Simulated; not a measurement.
# Timings for Ni2F4: PBE, MP2 and more

Ni2F4 has 6 atoms, and is taken here as neutral and with spin multiplicity 1. A run at the MP2/def2-TZVP level (214 basis functions) took 55 s, on 4 threads of an Arm Neoverse V1, building on an earlier run. Every run below took under a minute.

Neighbour distances: Ni–Ni 2.20 Å, Ni–F 1.71 to 1.91 Å. Single points, run with an electronic-structure code. Settings: no search from other starts. Each one ran with 4 threads of an Arm Neoverse V1.

| Method | Basis | Energy (hartree) | Correlation energy (hartree) | HOMO–LUMO gap (eV) | Dipole (D) | Wall time | Notes |
| --- | --- | --- | --- | --- | --- | --- | --- |
| PBE-D4 | def2-TZVP (214 functions) | −3415.44226 | – | – | 2.84 | 3.9 s | started from an earlier run; also forces |
| r²SCAN-D4 | def2-TZVP (214 functions) | −3416.07694 | – | 0.26 | – | 7.5 s | started from an earlier run |
| HF | STO-3G (56 functions) | −3372.06849 | – | 8.00 | – | 1.9 s |  |
| BHLYP-D4 | def2-TZVP (214 functions) | −3415.93255 | – | 6.66 | – | 16 s | started from an earlier run |
| PBE0-D4 | def2-TZVP (214 functions) | −3415.35391 | – | 3.39 | – | 10 s | started from an earlier run |
| ωB97M-V | def2-TZVP (214 functions) | −3415.95037 | – | 8.28 | – | 51 s | started from an earlier run |
| B2PLYP | def2-TZVP (214 functions) | −3415.56194 | – | – | – | 12 s | 14 frozen orbitals; started from an earlier run |
| MP2 | def2-TZVP (214 functions) | −3413.74003 | −2.18351 | – | – | 55 s | 14 frozen orbitals; started from an earlier run |

No ratio to PBE-D4/def2-TZVP is drawn for the higher levels, since the runs differ in settings.

The MP2/def2-TZVP run was launched with `dft run in.yaml --threads 4 --pin off --events-out ev --progress --plain --max-ram 4787MiB`.

Times are wall-clock times, each measured once on a host shared with other jobs, which makes it rough. The program was a development build of December 2026, and later builds may differ in speed. The results hold for the settings shown, and need not be converged.
